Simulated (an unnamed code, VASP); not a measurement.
# TiSe at 6 levels of theory: results, times and hardware

The system is a crystal of composition TiSe. A run at the HSE06 level (2 atoms, 4×4×4 k mesh) finished in 44 s in the unnamed code, on one NVIDIA H100 GPU and 2 threads of an AMD EPYC 7R13 (Zen 3).

Cell: 2 atoms, space group Fm-3m, edges of 4.043 Å, angles of 60°, 23.36 Å³ per atom. Single points with forces and stress, run with the unnamed code.

| Method | Basis | k mesh | Gap (eV) | Pressure (GPa) | Net moment (μB) | Wall time | Hardware | Notes |
| --- | --- | --- | --- | --- | --- | --- | --- | --- |
| PBE | PAW, 420 eV | 8×8×8 | none | −14.7 | – | 1.6 s | 1 thread, Intel Xeon at 2.3 GHz | no spin polarisation; also fields on a grid |
| r²SCAN+U | PAW, 500 eV | 6×6×6 | none | −6.1 | 2.00 | 12 s | 2 threads, Arm Neoverse N1 | U = 3 eV on Ti; spin-polarised; also populations |
| HF | PAW, 420 eV | 4×4×4 | none | −16.4 | – | 35 s | 1 × NVIDIA H100 + 2 threads, AMD EPYC 7R13 (Zen 3) | no spin polarisation; also fields on a grid |
| HSE06 | PAW, 420 eV | 4×4×4 | none | −17.7 | – | 44 s | 1 × NVIDIA H100 + 2 threads, AMD EPYC 7R13 (Zen 3) | no spin polarisation; also bands on a path |

No ratio to PBE is drawn for r²SCAN+U or HSE06, since the runs differ in hardware and settings.

The cell is the same as above. Single points, computed with VASP 6.6.1.

| Method | Basis | k mesh | Gap (eV) | Pressure (GPa) | Net moment (μB) | Hardware | Notes |
| --- | --- | --- | --- | --- | --- | --- | --- |
| PBE | PAW (Se, Ti_sv), 520 eV | 5×5×5 | none | −15.1 | – | 1 MPI rank, AMD EPYC 7R13 (Zen 3) | no spin polarisation |
| r²SCAN+U | PAW (Se, Ti_sv), 520 eV | 6×6×6 | none | −6.9 | 2.00 | 1 MPI rank, Intel Xeon Platinum 8559C (Emerald Rapids) | U = 3 eV on Ti; spin-polarised; also populations |
| r²SCANh | PAW (Se, Ti_sv), 440 eV | 4×4×4 | none | −17.4 | – | 1 MPI rank, Intel Xeon 6975P-C (Granite Rapids) | no spin polarisation |

Starting cell: 4 atoms, space group Fm-3m, edges of 6.831 Å, angles of 33.6°, 21.69 Å³ per atom. Relaxation of cell and atoms, computed with the unnamed code. Settings: plane waves to 500 eV with PAW; a 5×5×5 k mesh; spin-polarised. r²SCAN took 41 s on 1 thread of an Intel Xeon 6975P-C (Granite Rapids). Result: relaxed volume 19.46 Å³/atom, no gap.

The r²SCAN run was launched with `dft run input.yaml --threads 1 --pin off --max-ram 2560MiB --backend cpu --events-out ev --progress --plain --runs-dir out`.

Times are wall-clock times, each measured once on a host shared with other jobs, which makes it rough. Other jobs may have used the GPU too. The unnamed code was a development build of December 2026, and later builds may differ in speed. With spin, its times can include a search for a lower state. The 4×4×4 mesh is coarse, and a denser one would cost more. Results belong to these settings; their convergence is not shown here.
